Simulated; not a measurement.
Timings for CH5KSSn: HF and r²SCAN

CH5KSSn (SMILES [CH3][SnH]1[SH+][K-]1) has 9 atoms, and is taken here as neutral and with spin multiplicity 1. A run at the r²SCAN-D4/def2-SVP level (107 basis functions) took 5.4 s, on 2 threads of an Intel Xeon at 2.5 GHz (Skylake/Cascade Lake).

Neighbour distances include: K–Sn 3.39 Å, Sn–S 2.59 Å, Sn–C 2.24 Å, K–S 2.89 Å. Single points, run with an electronic-structure code. Each run used 2 threads of an Intel Xeon at 2.5 GHz (Skylake/Cascade Lake).

Method     Basis                     Energy (hartree)  Wall time  Notes
r²SCAN-D4  def2-SVP (107 functions)  −1253.33892       5.4 s      no search from other starts; core potential
HF         STO-3G (59 functions)     −6989.91318       2.6 s

No ratio is drawn from the two times, since the runs differ in settings.

The r²SCAN-D4/def2-SVP run was launched with:
    dft run input.yaml --threads 2 --pin off --max-ram 4350MiB --events-out events.jsonl --progress --plain --runs-dir runs

Times are wall-clock times, each measured once on a host shared with other jobs, which makes it rough. The program was a development build of December 2026, and later builds may differ in speed. Unless noted, its times include a search for a lower state from other starts. The results hold for the settings shown, and need not be converged.
